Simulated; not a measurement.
# C4H7FOS: results and run times by method

C4H7FOS (SMILES CSC(F)C(C)=O) has 14 atoms, and is taken here as neutral and with spin multiplicity 1. A run at the CCSD(T)/def2-SVP level (137 basis functions) needed 29 s, on 4 threads of an Arm Neoverse V1. Every run below took under a minute.

Neighbour distances include: C–S 1.82 to 1.85 Å, C–F 1.38 Å, C–O 1.22 Å, C–C 1.51 to 1.53 Å. Single points, run with an electronic-structure code. Each one ran with 4 threads of an Arm Neoverse V1.
- MP2 (def2-TZVPP, 326 functions; 11 frozen orbitals): 9.6 s; energy −728.83445 hartree, correlation energy −1.32619 hartree
- CCSD(T) (def2-SVP, 137 functions; 11 frozen orbitals): 29 s; energy −728.12039 hartree, correlation energy −1.14263 hartree

No ratio is drawn from the two times, since the runs differ in settings.

Another geometry was used too. Neighbour distances include: C–S 1.82 to 1.83 Å, C–F 1.37 Å, C–O 1.20 Å, C–C 1.49 to 1.53 Å. Single point, computed with an electronic-structure code. Settings: def2-SVP (137 functions); no search from other starts. r²SCAN-D4 took 5.1 s on 2 threads of an Intel Xeon at 2.5 GHz (Skylake/Cascade Lake). Result: energy −729.30790 hartree, HOMO–LUMO gap 4.22 eV.

The CCSD(T)/def2-SVP run was launched with `dft run input.yaml --threads 4 --pin off --max-ram 7830MiB --events-out events.jsonl --progress --plain --runs-dir runs`.

Each time is the wall time of a single run on a host shared with other jobs, which makes it rough. The program was a development build of December 2026, and later builds may differ in speed. Unless noted, its times include a search for a lower state from other starts. The results hold for the settings shown, and need not be converged.
